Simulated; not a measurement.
# Timings for C8H11N5: PBE, MP2 and more

C8H11N5 (SMILES CCn1cc[n+](C)c1.N#C[N-]C#N) has 24 atoms, and is taken here as neutral and with spin multiplicity 1. A run at the MP2/def2-SVP level (237 basis functions) finished in 7.5 s, on 4 threads of an Arm Neoverse V1, building on an earlier run. Every run below took under a minute.

Neighbour distances: C–N 1.19 to 1.47 Å, C–C 1.37 to 1.53 Å, C–H 1.09 to 1.11 Å. No bond of normal length joins C6H11N2 and C2N3, which come within 2.34 Å. Single points, run with an electronic-structure code. Settings: no search from other starts. Each run used 4 threads of an Arm Neoverse V1.

| Method | Basis | Energy (hartree) | Correlation energy (hartree) | HOMO–LUMO gap (eV) | Dipole (D) | Wall time | Notes |
| --- | --- | --- | --- | --- | --- | --- | --- |
| PBE-D4 | def2-TZVP (469 functions) | −584.70649 | – | 2.50 | 9.64 | 12 s | started from an earlier run; also forces |
| r²SCAN-D4 | def2-TZVP (469 functions) | −585.06837 | – | 2.89 | – | 17 s | started from an earlier run |
| HF | 6-31G (139 functions) | −581.23912 | – | 10.95 | – | 2.1 s |  |
| B3LYP-D4 | 6-31G (139 functions) | −585.01796 | – | 3.90 | – | 3.8 s |  |
| BHLYP-D4 | def2-TZVP (469 functions) | −585.05004 | – | 6.68 | – | 23 s | started from an earlier run |
| PBE0-D4 | def2-TZVP (469 functions) | −584.72118 | – | 4.59 | – | 22 s | started from an earlier run |
| PBE0-DH | 6-31G* (204 functions) | −584.42543 | – | – | – | 30 s | 13 frozen orbitals; also forces |
| MP2 | def2-SVP (237 functions) | −582.97184 | −1.88854 | – | – | 7.5 s | 13 frozen orbitals; started from an earlier run |

On like hardware and at like settings, B3LYP-D4/6-31G took about 1.8 times as long as HF/6-31G. No ratio to HF/6-31G is drawn for the other higher levels, since the runs differ in settings.

The MP2/def2-SVP run was launched with `dft run in.yaml --threads 4 --pin off --events-out ev --progress --plain --max-ram 6963MiB`.

Times are wall-clock times, each measured once on a host shared with other jobs, which makes it rough. The program was a development build of December 2026, and later builds may differ in speed. Results belong to these settings; their convergence is not shown here.
